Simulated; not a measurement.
How long does CCSD(T) take for C3H7FSi?

C3H7FSi (SMILES CC=C(F)[SiH3]) has 12 atoms, and is taken here as neutral and with spin multiplicity 1. A run at the CCSD(T)/def2-TZVPP level (264 basis functions) finished in 3.5 min, on 4 threads of an Arm Neoverse V1. Every run below took under five minutes.

Neighbour distances include: Si–C 1.87 Å, C–F 1.36 Å, C–C 1.33 to 1.49 Å, Si–H 1.48 to 1.49 Å. Single points, run with an electronic-structure code. Hardware for each run: 4 threads of an Arm Neoverse V1.

Method     Basis                       Energy (hartree)  Correlation energy (hartree)  HOMO–LUMO gap (eV)  Dipole (D)  Wall time  Notes
PBE-D4     def2-TZVPP (264 functions)  −507.53011        –                             5.08                1.42        2.6 s      also forces
r²SCAN-D4  def2-TZVPP (264 functions)  −507.79300        –                             5.50                1.49        5.0 s      also forces
PBE0-D4    def2-TZVPP (264 functions)  −507.57432        –                             7.25                –           4.5 s
ωB97M-V    def2-TZVPP (264 functions)  −507.82065        –                             11.55               1.50        14 s       also forces
ωB97X-V    def2-TZVPP (264 functions)  −507.82039        –                             11.78               –           9.5 s
B2PLYP     def2-TZVPP (264 functions)  −507.64726        –                             –                   –           6.5 s      9 frozen orbitals
MP2        def2-QZVPP (508 functions)  −507.07398        −0.93348                      –                   –           58 s       9 frozen orbitals
CCSD(T)    def2-TZVPP (264 functions)  −507.07343        −0.95164                      –                   –           3.5 min    9 frozen orbitals

On like hardware and at like settings, r²SCAN-D4/def2-TZVPP took about 1.9 times as long as PBE-D4/def2-TZVPP, and ωB97M-V/def2-TZVPP about 5.1 times. No ratio to PBE-D4/def2-TZVPP is drawn for the other higher levels, since the runs differ in settings.

The CCSD(T)/def2-TZVPP run was launched with:
    dft run in.yaml --threads 4 --pin off --events-out ev --progress --plain --max-ram 10444MiB

Times are wall-clock times, each measured once on a shared host, where other jobs can slow it. The program was a development build of December 2026, and later builds may differ in speed. Unless noted, its times include a search for a lower state from other starts. Results belong to these settings; their convergence is not shown here.
